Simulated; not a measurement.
# What r²SCAN and CCSD(T) cost for BGeSiH7O

BGeSiH7O (SMILES [BH2][GeH]([OH])[SiH3]) has 11 atoms, and is taken here as neutral and with spin multiplicity 1. A run at the CCSD(T)/def2-SVP level (113 basis functions) took 8.7 s, on 2 threads of an Intel Xeon 6975P-C (Granite Rapids). Every run below took under ten seconds.

Neighbour distances include: Ge–Si 2.42 Å, Ge–O 1.81 Å, B–Ge 2.05 Å, Ge–H 1.54 Å. Single points, computed with an electronic-structure code. Each one ran with 2 threads of an Intel Xeon 6975P-C (Granite Rapids).

| Method | Basis | Energy (hartree) | Correlation energy (hartree) | Wall time | Notes |
| --- | --- | --- | --- | --- | --- |
| MP2 | def2-TZVPP (250 functions) | −2468.69243 | −0.72920 | 4.8 s | 16 frozen orbitals |
| CCSD(T) | def2-SVP (113 functions) | −2468.13559 | −0.66884 | 8.7 s | 16 frozen orbitals |

No ratio is drawn from the two times, since the runs differ in settings.

Another geometry was used too. Neighbour distances include: Ge–Si 2.37 Å, Ge–O 1.79 Å, B–Ge 2.01 Å, Ge–H 1.52 Å. Single point, computed with an electronic-structure code. Settings: def2-SVP (113 functions); no search from other starts. r²SCAN-D4 took 1.2 s on 2 threads of an Intel Xeon 6975P-C (Granite Rapids). Result: energy −2470.22316 hartree, HOMO–LUMO gap 3.03 eV.

The CCSD(T)/def2-SVP run was launched with `dft run input.yaml --threads 2 --pin off --max-ram 5220MiB --events-out events.jsonl --progress --plain --runs-dir runs`.

Times are wall-clock times, each measured once on a host shared with other jobs, which makes it rough. The program was a development build of December 2026, and later builds may differ in speed. Unless noted, its times include a search for a lower state from other starts. The results hold for the settings shown, and need not be converged.
